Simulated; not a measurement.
# Timings for CH3Zn: PBE, CCSD(T) and more

CH3Zn has 5 atoms, and is taken here with a charge of +1 and with spin multiplicity 1. A run at the CCSD(T)/def2-TZVPP level (137 basis functions) finished in 6.0 s, on 2 threads of an Intel Xeon 6975P-C (Granite Rapids). Every run below took under ten seconds.

Neighbour distances: Zn–C 2.00 Å, C–H 1.12 Å, H–H 0.77 Å. No bond of normal length joins CHZn and H2, which come within 2.05 Å. Single points, computed with an electronic-structure code. Settings: def2-TZVPP (137 functions). Each one ran with 2 threads of an Intel Xeon 6975P-C (Granite Rapids).

| Method | Energy (hartree) | Correlation energy (hartree) | HOMO–LUMO gap (eV) | Wall time | Notes |
| --- | --- | --- | --- | --- | --- |
| PBE-D4 | −1818.49037 | – | – | 0.70 s |  |
| r²SCAN-D4 | −1818.76854 | – | – | 1.1 s |  |
| B3LYP-D4 | −1818.87724 | – | – | 0.85 s |  |
| PBE0-D4 | −1818.51037 | – | 3.20 | 0.75 s |  |
| ωB97M-V | −1818.69030 | – | – | 2.2 s |  |
| CCSD(T) | −1817.60841 | −0.64290 | – | 6.0 s | 10 frozen orbitals |

With matching settings and hardware, ωB97M-V took about 2.1 times as long as r²SCAN-D4, and CCSD(T) about 5.7 times. No ratio to r²SCAN-D4 is drawn for B3LYP-D4 or PBE0-D4, because of a very short run.

The CCSD(T) run was launched with `dft run in.yaml --threads 2 --pin off --events-out ev --progress --plain --max-ram 4352MiB`.

Each time is the wall time of a single run on a shared host, where other jobs can slow it. The times of the program are those of a development build of December 2026. Unless noted, its times include a search for a lower state from other starts. Results belong to these settings; their convergence is not shown here.
